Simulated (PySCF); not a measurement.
# C3H12FPSi3 at 2 levels of theory: results, times and hardware

C3H12FPSi3 (SMILES FC1CC[SiH2][SiH2][SiH]1P) has 20 atoms, and is taken here as neutral and with spin multiplicity 1. A run at the PBE0/def2-SVP level (188 basis functions) finished in 18 s in PySCF, on 1 thread of an Intel Xeon Platinum 8488C (Sapphire Rapids). Every run below took under five minutes.

Neighbour distances include: Si–P 2.22 Å, Si–Si 2.33 to 2.36 Å, Si–C 1.94 to 1.97 Å, C–F 1.45 Å. NMR calculation, run with PySCF 2.14.0 (with in-house routines). Settings: pcSseg-1 (224 functions); density fitting; continuum solvent, dimethylsulfoxide. CAM-B3LYP took 1.9 min on 1 thread of an Intel Xeon Platinum 8488C (Sapphire Rapids). Result: mean C shielding 133.3 ppm, mean H shielding 28.79 ppm, HOMO–LUMO gap 8.99 eV.

Another geometry was used too. Neighbour distances include: Si–P 2.25 Å, Si–Si 2.34 to 2.35 Å, Si–C 1.92 to 1.94 Å, C–F 1.41 Å. Single point, run with PySCF 2.14.0 (with in-house routines). Settings: def2-SVP (188 functions); density fitting; continuum solvent, acetonitrile. PBE0 took 18 s on 1 thread of an Intel Xeon Platinum 8488C (Sapphire Rapids). Result: energy −1429.94080 hartree, HOMO–LUMO gap 6.87 eV, dipole 1.79 D.

Times are wall-clock times, each measured once on a shared host, where other jobs can slow it. Results belong to these settings; their convergence is not shown here.
